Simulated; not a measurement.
# CaMn4Co2O12 at 2 levels of theory: results, times and hardware

The system is a periodic cell of composition CaMn4Co2O12. A run at the r²SCAN level (19 atoms, 5×5×2 k mesh) took 30 min, on 2 threads of an Intel Xeon at 2.5 GHz (Skylake/Cascade Lake).

Cell: 19 atoms, space group P1, edges of 5.039, 5.063 and 10.779 Å, angles of 83.2°, 81.2° and 60.9°, 12.48 Å³ per atom. Single points with forces, stress, populations and field gradients, run with an electronic-structure code. Settings: a 5×5×2 k mesh; spin-polarised. Hardware for each run: 2 threads of an Intel Xeon at 2.5 GHz (Skylake/Cascade Lake).

| Method | Basis | Gap (eV) | Pressure (GPa) | Largest force (eV/Å) | Net moment (μB) | Wall time |
| --- | --- | --- | --- | --- | --- | --- |
| PBE | PAW, 420 eV | 0.86 | −8.9 | 2.245 | 0.00 | 8.3 min |
| r²SCAN | PAW, 500 eV | 0.63 | −9.1 | – | 6.00 | 30 min |

No ratio is drawn from the two times, since the runs differ in settings. The forces show that the atoms are well away from equilibrium.

The r²SCAN run was launched with `dft run input.yaml --threads 2 --pin off --max-ram 5120MiB --backend cpu --events-out ev --progress --plain --runs-dir out`.

Each time is the wall time of a single run on a host shared with other jobs, which makes it rough. The times of the program are those of a development build of December 2026. With spin, its times can include a search for a lower state. Gaps are read on the k mesh, which can miss the band edges. Some runs may not have reached the lowest state. Results belong to these settings; their convergence is not shown here.
